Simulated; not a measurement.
# What r²SCAN and CCSD(T) cost for C5H6O

C5H6O (SMILES C#CC(=C)OC) has 12 atoms, and is taken here as neutral and with spin multiplicity 1. A run at the CCSD(T)/def2-SVP level (114 basis functions) finished in 47 s, on 2 threads of an AMD EPYC (Zen 3). Every run below took under a minute.

Neighbour distances: C–O 1.37 to 1.41 Å, C–C 1.22 to 1.44 Å, C–H 1.08 to 1.11 Å. Single points, computed with an electronic-structure code. Each run used 2 threads of an AMD EPYC (Zen 3).

| Method | Basis | Energy (hartree) | Correlation energy (hartree) | Wall time | Notes |
| --- | --- | --- | --- | --- | --- |
| MP2 | def2-TZVPP (270 functions) | −268.72180 | −1.03352 | 29 s | 6 frozen orbitals |
| CCSD(T) | def2-SVP (114 functions) | −268.30446 | −0.92167 | 47 s | 6 frozen orbitals |

No cost ratio is given, since the runs differ in settings.

Another geometry was used too. Neighbour distances: C–O 1.36 to 1.40 Å, C–C 1.20 to 1.42 Å, C–H 1.05 to 1.10 Å. Single point, computed with an electronic-structure code. Settings: def2-SVP (114 functions); no search from other starts. r²SCAN-D4 took 4.8 s on 2 threads of an AMD EPYC (Zen 3). Result: energy −268.89456 hartree, HOMO–LUMO gap 4.61 eV.

The CCSD(T)/def2-SVP run was launched with `dft run input.yaml --threads 2 --pin off --max-ram 5220MiB --events-out events.jsonl --progress --plain --runs-dir runs`.

Times are wall-clock times, each measured once on a shared host, where other jobs can slow it. The program was a development build of December 2026, and later builds may differ in speed. Unless noted, its times include a search for a lower state from other starts. The results hold for the settings shown, and need not be converged.
